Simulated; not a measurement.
# How long does HSE06 take for K27Nb27O80?

The system is a supercell of composition K27Nb27O80 with a charge of +1 per cell. A run at the HSE06 level (134 atoms, 1×1×1 shifted k mesh) took 4.3 min, on one NVIDIA H100 GPU and 11 threads of an AMD EPYC 7R13 (Zen 3). Every run below took under five minutes.

Cell: 134 atoms, edges of 11.959 Å, angles of 90°, 12.77 Å³ per atom. Single point with forces, populations, fields on a grid and analysis of states, run with an electronic-structure code. Settings: plane waves to 420 eV with PAW; a 1×1×1 shifted k mesh; spin-polarised; symmetry off. HSE06 took 4.3 min on one NVIDIA H100 GPU and 11 threads of an AMD EPYC 7R13 (Zen 3). Result: gap 0.35 eV, largest force 0.500 eV/Å, net moment 1.00 μB.

At one k point in this cell, the results of HSE06 may be off.

Starting cell: 134 atoms, edges of 11.959 Å, angles of 90°, 12.77 Å³ per atom. Its atoms' positions may differ from those above. Relaxation of the atoms, computed with an electronic-structure code. Further output: populations and fields on a grid. Settings: plane waves to 420 eV with PAW; a 1×1×1 shifted k mesh; spin-polarised; symmetry off. PBEsol took 1.8 min on one NVIDIA H100 GPU and 11 threads of an AMD EPYC 7R13 (Zen 3). Result: gap 0.10 eV, net moment 0.99 μB.

The HSE06 run was launched with `dft run in.yaml --threads 11 --pin off --max-ram 161500MiB --runs-dir r --events-out ev --progress --plain --backend cuda --devices 0, --max-vram 75GiB`.

Each time is the wall time of a single run on a host shared with other jobs, which makes it rough. Other jobs may have used the GPU too. The program was a development build of December 2026, and later builds may differ in speed. With spin, its times can include a search for a lower state. Gaps lie between the cell's highest filled and lowest empty level on the k mesh. The results hold for the settings shown, and need not be converged.
